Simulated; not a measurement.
# C18H14 at 3 levels of theory: results, times and hardware

C18H14 has 32 atoms, and is taken here with a charge of +1 and with spin multiplicity 2. A run at the HSE06-D4/def2-TZVP level (642 basis functions) finished in 10 s, on one NVIDIA H100 GPU and 2 threads of an AMD EPYC 7R13 (Zen 3), building on an earlier run. Every run below took under a minute.

Neighbour distances: C–C 1.39 to 1.48 Å, C–H 1.09 Å. Single points, computed with an electronic-structure code. Settings: def2-TZVP (642 functions); unrestricted; no search from other starts; density fitting. Each run used one NVIDIA H100 GPU and 2 threads of an AMD EPYC 7R13 (Zen 3).

| Method | Energy (hartree) | Wall time | Notes |
| --- | --- | --- | --- |
| PBE-D4 | −693.46964 | 13 s | started from an earlier run |
| HSE06-D4 | −693.48321 | 10 s | started from an earlier run |
| PBE0-D4 | −693.52304 | 16 s |  |

No ratio to PBE-D4 is drawn for HSE06-D4 or PBE0-D4, because of different settings or a start from an earlier run.

The HSE06-D4 run was launched with `dft run in.yaml --threads 2 --pin off --events-out ev --progress --plain --max-ram 32768MiB --backend cuda --devices 0, --max-vram 18GiB`.

Times are wall-clock times, each measured once on a host shared with other jobs, which makes it rough. Other jobs may have used the GPU too. The times of the program are those of a development build of December 2026. The results hold for the settings shown, and need not be converged.
